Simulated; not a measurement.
Timings for C6H8CuO10: PBE, RPA@PBE and more

C6H8CuO10 has 25 atoms, and is taken here with a charge of −2 and with spin multiplicity 2. A run at the RPA@PBE/def2-SVP level (295 basis functions) finished in 21 s, on one NVIDIA H100 GPU and 2 threads of an AMD EPYC 7R13 (Zen 3), building on an earlier run.

Neighbour distances include: Cu–O 1.97 to 1.99 Å, C–O 1.23 to 1.40 Å, C–C 1.57 Å, O–H 1.00 Å. No bond of normal length joins CH4O, CH4O and C4CuO8, which come within 1.76 Å. Single points, computed with an electronic-structure code. Settings: unrestricted. Each one ran with one NVIDIA H100 GPU and 2 threads of an AMD EPYC 7R13 (Zen 3).

Method            Basis                      Energy (hartree)  Correlation energy (hartree)  Wall time  Notes
PBE-D4            def2-SVP (295 functions)   −2624.18093       –                             19 s       no search from other starts; started from an earlier run
r²SCAN-D4         def2-TZVP (589 functions)  −2626.36949       –                             25 s       no search from other starts; density fitting; started from an earlier run
HF                STO-3G (106 functions)     −2587.71900       –                             15 s       no search from other starts
B3LYP-D3(BJ)-ATM  def2-SVP (295 functions)   −2625.51397       –                             31 s
PBE0-D4           def2-SVP (295 functions)   −2624.15745       –                             15 s       no search from other starts; started from an earlier run
B2PLYP            def2-TZVP (589 functions)  −2625.85542       –                             24 s       25 frozen orbitals; no search from other starts; density fitting; started from an earlier run
MP2               def2-SVP (295 functions)   −2621.49555       −2.87289                      17 s       25 frozen orbitals; no search from other starts; started from an earlier run
RPA@PBE           def2-SVP (295 functions)   −2622.71181       −4.38258                      21 s       25 frozen orbitals; no search from other starts; started from an earlier run

No ratio to PBE-D4/def2-SVP is drawn for the higher levels, because of different settings or a start from an earlier run. The highest filled level lies above zero in at least one run, where the extra charge is then held only by the finite basis. ⟨S²⟩ of the unrestricted determinant reaches 2.34, against 0.75 for a pure spin state. A busy host probably lengthened these runs.

The RPA@PBE/def2-SVP run was launched with:
    dft run in.yaml --threads 2 --pin off --events-out ev --progress --plain --max-ram 32768MiB --backend cuda --devices 0, --max-vram 18GiB

Each time is the wall time of a single run on a shared host, where other jobs can slow it. Other jobs may have used the GPU too. The program was a development build of December 2026, and later builds may differ in speed. Unless noted, its times include a search for a lower state from other starts. Results belong to these settings; their convergence is not shown here.
